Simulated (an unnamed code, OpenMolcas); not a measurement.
# C2H5FNSi at 11 levels of theory: results, times and hardware

C2H5FNSi has 10 atoms, and is taken here with a charge of +1 and with spin multiplicity 1. A run at the CCSD(T)/def2-SVP level (99 basis functions) needed 14 s in the unnamed code, on 1 thread of an Arm Neoverse V1.

Neighbour distances include: Si–F 1.58 Å, Si–N 1.65 Å, Si–C 1.80 Å, C–C 1.35 Å. Single points, run with the unnamed code. Settings: def2-SVP (99 functions). Each run used 1 thread of an Arm Neoverse V1.

| Method | Energy (hartree) | Correlation energy (hartree) | Wall time | Notes |
| --- | --- | --- | --- | --- |
| PBE | −522.40913 | – | 2.7 s |  |
| SVWN5 | −519.85437 | – | 1.4 s |  |
| r²SCAN | −522.67638 | – | 5.7 s |  |
| HF | −521.01136 | – | 1.1 s |  |
| B3LYP | −522.84491 | – | 3.0 s |  |
| PBE0-D4 | −522.45368 | – | 2.5 s |  |
| ωB97M-V | −522.72078 | – | 13 s |  |
| B2PLYP | −522.48403 | – | 5.4 s | 9 frozen orbitals |
| MP2 | −521.70269 | −0.69133 | 1.5 s | 9 frozen orbitals |
| RPA@PBE | −522.06446 | −1.10027 | 5.1 s | 9 frozen orbitals |
| CCSD(T) | −521.76332 | −0.75197 | 14 s | 9 frozen orbitals |

On like hardware and at like settings, ωB97M-V took about 4.6 times as long as PBE, B2PLYP about 2.0 times and MP2 about 0.56 times. A ratio under one can come from fewer iterations or a quieter host. No ratio to PBE is drawn for RPA@PBE or CCSD(T), because of different settings or searches for a lower state. MP2 gives 92 % of the correlation energy of CCSD(T).

Another geometry was used too. Neighbour distances include: Si–F 1.61 Å, Si–N 1.70 Å, Si–C 1.85 Å, C–C 1.33 Å. Single points, computed with OpenMolcas 26.06. Settings: 6-31G* (84 functions). Hardware for each run: 1 thread of an Intel Xeon 6975P-C (Granite Rapids).

| Method | Energy (hartree) | Correlation energy (hartree) | HOMO–LUMO gap (eV) | Notes |
| --- | --- | --- | --- | --- |
| PBE | −522.59798 | – | 1.63 |  |
| r²SCAN | −522.86522 | – | 2.05 |  |
| HF | −521.19882 | – | 9.57 |  |
| B3LYP | −523.03351 | – | 3.30 |  |
| B2PLYP | −522.66208 | – | – | 9 frozen orbitals |
| MP2 | −521.85287 | −0.65406 | – | 9 frozen orbitals |
| CCSD(T) | −521.90974 | −0.71092 | – | 9 frozen orbitals |

MP2 gives 92 % of the correlation energy of CCSD(T).

The CCSD(T)/def2-SVP run was launched with `dft run molecule.yaml --threads 1 --pin off --max-ram 3480MiB --events-out events.jsonl --progress --plain --runs-dir runs`.

Each time is the wall time of a single run on a host shared with other jobs, which makes it rough. The times of the unnamed code are those of a development build of December 2026. Unless noted, its times include a search for a lower state from other starts. The results hold for the settings shown, and need not be converged.
